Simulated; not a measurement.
# CH7GeSi: results and run times by method

CH7GeSi (SMILES C[SiH2][GeH2-]) has 10 atoms, and is taken here with a charge of −1 and with spin multiplicity 3, which need not be its ground state. A run at the PBE0/def2-TZVPD level (197 basis functions) needed 38 s, on 2 threads of an Arm Neoverse V1. Every run below took under a minute.

Neighbour distances include: Ge–Si 2.43 Å, Si–C 1.92 Å, Ge–H 1.60 to 1.61 Å, Si–H 1.52 Å. Single point, run with an electronic-structure code. Settings: def2-TZVPD (197 functions); unrestricted. PBE0 took 38 s on 2 threads of an Arm Neoverse V1. Result: energy −2408.30235 hartree.

Another geometry was used too. Neighbour distances include: Ge–Si 2.34 Å, Si–C 1.91 Å, Ge–H 1.64 Å, Si–H 1.49 to 1.50 Å. Single point, computed with an electronic-structure code. Settings: def2-SVPD (138 functions); unrestricted; no search from other starts. r²SCAN-D4 took 10 s on 2 threads of an Arm Neoverse V1. Result: energy −2408.26203 hartree.

The PBE0/def2-TZVPD run was launched with `dft run input.yaml --threads 2 --pin off --max-ram 4350MiB --events-out events.jsonl --progress --plain --runs-dir runs`.

Times are wall-clock times, each measured once on a host shared with other jobs, which makes it rough. The program was a development build of December 2026, and later builds may differ in speed. Unless noted, its times include a search for a lower state from other starts. The results hold for the settings shown, and need not be converged.
